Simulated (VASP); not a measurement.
# What PBE and r²SCAN cost for Ca26AuO27

The system is a supercell of composition Ca26AuO27 with a charge of +1 per cell. A run at the r²SCAN level (54 atoms, 2×2×2 k mesh) needed 11 min in VASP, on one NVIDIA H100 GPU and 4 MPI ranks on an AMD EPYC 7R13 (Zen 3).

Cell: 54 atoms, edges of 10.210 Å, angles of 60°, 13.94 Å³ per atom. Single points with forces and stress, computed with VASP 6.6.1. Settings: a 2×2×2 k mesh; no spin polarisation.

| Method | Basis | Gap (eV) | Largest force (eV/Å) | Wall time | Hardware | Notes |
| --- | --- | --- | --- | --- | --- | --- |
| PBE | PAW (Au, Ca_sv, O), 520 eV | none | 0.025 | 2.4 min | 1 × NVIDIA H100 + 1 MPI rank, AMD EPYC 7R13 (Zen 3) |  |
| r²SCAN | PAW (Au, Ca_sv, O), 580 eV | none | 0.120 | 11 min | 1 × NVIDIA H100 + 4 MPI ranks, AMD EPYC 7R13 (Zen 3) | also field gradients |

No ratio is drawn from the two times, since the runs differ in hardware and settings. The time of r²SCAN includes a first step with PBE, which took 6.2 min. A busy host probably lengthened the run of r²SCAN.

Each step of the r²SCAN run was launched with `mpirun -np 4 vasp_std > vasp.out`.

Each time is the wall time of a single run on a shared host, where other jobs can slow it. Other jobs may have used the GPU too. Results belong to these settings; their convergence is not shown here.
